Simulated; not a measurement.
# What HF and r²SCAN cost for C3H10AlO

C3H10AlO (SMILES CC(C)[OH+][AlH2]) has 15 atoms, and is taken here with a charge of +1 and with spin multiplicity 1. A run at the r²SCAN-D4/def2-SVP level (124 basis functions) needed 2.7 s, on 2 threads of an Arm Neoverse V1. Every run below took under ten seconds.

Neighbour distances include: Al–O 1.77 Å, C–O 1.50 Å, C–C 1.51 Å, Al–H 1.52 Å. Single points, run with an electronic-structure code. Each one ran with 2 threads of an Arm Neoverse V1.

| Method | Basis | Energy (hartree) | Wall time | Notes |
| --- | --- | --- | --- | --- |
| r²SCAN-D4 | def2-SVP (124 functions) | −437.38438 | 2.7 s | no search from other starts |
| HF | STO-3G (39 functions) | −430.81829 | 0.20 s |  |

No ratio is drawn from the two times, since the runs differ in settings.

The r²SCAN-D4/def2-SVP run was launched with `dft run input.yaml --threads 2 --pin off --max-ram 4350MiB --events-out events.jsonl --progress --plain --runs-dir runs`.

Each time is the wall time of a single run on a shared host, where other jobs can slow it. The program was a development build of December 2026, and later builds may differ in speed. Unless noted, its times include a search for a lower state from other starts. The results hold for the settings shown, and need not be converged.
